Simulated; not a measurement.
# Sn2H10O9 at 3 levels of theory: results, times and hardware

Sn2H10O9 has 21 atoms, and is taken here with a charge of +1 and with spin multiplicity 2. A run at the PBE0-D4/def2-SVP level (228 basis functions) finished in 31 s, on 4 threads of an Arm Neoverse V2. Every run below took under a minute.

Neighbour distances: Sn–Sn 3.38 Å, Sn–O 2.01 to 2.28 Å, O–H 0.98 to 1.03 Å. Single points, run with an electronic-structure code. Settings: def2-SVP (228 functions); unrestricted; no search from other starts; core potential. Hardware for each run: 4 threads of an Arm Neoverse V2.
- PBE-D4 (started from an earlier run): 16 s; energy −1110.25024 hartree
- revPBE-D4 (started from an earlier run): 16 s; energy −1110.85682 hartree
- PBE0-D4: 31 s; energy −1110.20395 hartree

No ratio to PBE-D4 is drawn for PBE0-D4, since the runs differ in settings.

The PBE0-D4 run was launched with `dft run in.yaml --threads 4 --pin off --events-out ev --progress --plain --max-ram 6963MiB`.

Times are wall-clock times, each measured once on a host shared with other jobs, which makes it rough. The times of the program are those of a development build of December 2026. The results hold for the settings shown, and need not be converged.
